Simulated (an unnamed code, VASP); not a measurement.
# Si3BiO6: PBEsol and r²SCAN

The system is a periodic cell of composition Si3BiO6. A run at the r²SCAN level (10 atoms, 6×6×4 k mesh) took 66 s in the unnamed code, on 1 thread of an Intel Xeon Platinum 8375C (Ice Lake), building on an earlier run.

Cell: 10 atoms, space group P1, edges of 4.725, 4.725 and 7.075 Å, angles of 77.3°, 77.3° and 70.1°, 14.31 Å³ per atom. Single point with forces and stress, computed with VASP 6.6.1. Settings: plane waves to 520 eV with PAW (Bi_d, O, Si); a 3×3×2 k mesh; no spin polarisation; PBEsol. Result: no gap, pressure 7.4 GPa, largest force 4.135 eV/Å.

The forces show that the atoms are well away from equilibrium.

Another cell: 10 atoms, space group C2, edges of 4.715, 4.715 and 7.060 Å, angles of 77.3°, 77.3° and 70.1°, 14.21 Å³ per atom. Single point with forces, stress, bands on a path, DOS, populations and fields on a grid, run with the unnamed code. Settings: plane waves to 500 eV with PAW; a 6×6×4 k mesh; no spin polarisation; started from an earlier run. r²SCAN took 66 s on 1 thread of an Intel Xeon Platinum 8375C (Ice Lake). Result: no gap, pressure 32.3 GPa, largest force 6.695 eV/Å.

The forces show that the atoms are well away from equilibrium.

The r²SCAN run was launched with `dft run input.yaml --threads 1 --pin off --max-ram 2560MiB --backend cpu --events-out ev --progress --plain --runs-dir out`.

Times are wall-clock times, each measured once on a shared host, where other jobs can slow it. The unnamed code was a development build of December 2026, and later builds may differ in speed. The 3×3×2 mesh is coarse, and a denser one would cost more. Results belong to these settings; their convergence is not shown here.
